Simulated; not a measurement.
# How long does CCSD(T) take for CH3AlN?

CH3AlN (SMILES N=[C][AlH2]) has 6 atoms, and is taken here as neutral and with spin multiplicity 2. A run at the CCSD(T)/def2-TZVPP level (146 basis functions) took 42 s, on 2 threads of an Arm Neoverse V2. Every run below took under a minute.

Neighbour distances: Al–C 1.90 Å, C–N 1.20 Å, Al–H 1.58 Å, N–H 1.02 Å. Single points, run with an electronic-structure code. Settings: def2-TZVPP (146 functions); unrestricted. Each one ran with 2 threads of an Arm Neoverse V2.
- PBE-D4: 2.1 s; energy −336.80872 hartree
- r²SCAN-D4: 5.5 s; energy −336.97948 hartree
- B3LYP-D4: 2.8 s; energy −337.09463 hartree
- PBE0-D4: 2.9 s; energy −336.83132 hartree
- ωB97M-V: 10 s; energy −337.00190 hartree
- CCSD(T) (7 frozen orbitals): 42 s; energy −336.42516 hartree, correlation energy −0.46264 hartree

No ratio to PBE-D4 is drawn for the higher levels, because of different settings or searches for a lower state.

The CCSD(T) run was launched with `dft run in.yaml --threads 2 --pin off --events-out ev --progress --plain --max-ram 4352MiB`.

Each time is the wall time of a single run on a host shared with other jobs, which makes it rough. The times of the program are those of a development build of December 2026. Unless noted, its times include a search for a lower state from other starts. The results hold for the settings shown, and need not be converged.
